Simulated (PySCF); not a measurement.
# Timings for C3N3Y: HF and TPSSh

C3N3Y has 7 atoms, and is taken here as neutral and with spin multiplicity 1. A run at the TPSSh level (115 basis functions) took 7.9 s in PySCF, on 2 threads of an Arm Neoverse V1, building on an earlier run. Every run below took under ten seconds.

Neighbour distances: Y–N 2.17 Å, C–N 1.19 Å. Single points with forces, computed with PySCF 2.14.0. Settings: Y def2-SVP with ECP28, N def2-SVP, C def2-SVP (115 functions); density fitting; started from an earlier run. Each one ran with 2 threads of an Arm Neoverse V1.
- HF: 2.7 s; energy −314.71755 hartree, HOMO–LUMO gap 12.22 eV
- TPSSh: 7.9 s; energy −316.70202 hartree, HOMO–LUMO gap 4.25 eV

No ratio is drawn from the two times, because of a start from an earlier run.

The TPSSh run was launched with `OMP_NUM_THREADS=2 python run.py`.

Each time is the wall time of a single run on a shared host, where other jobs can slow it. Results belong to these settings; their convergence is not shown here.
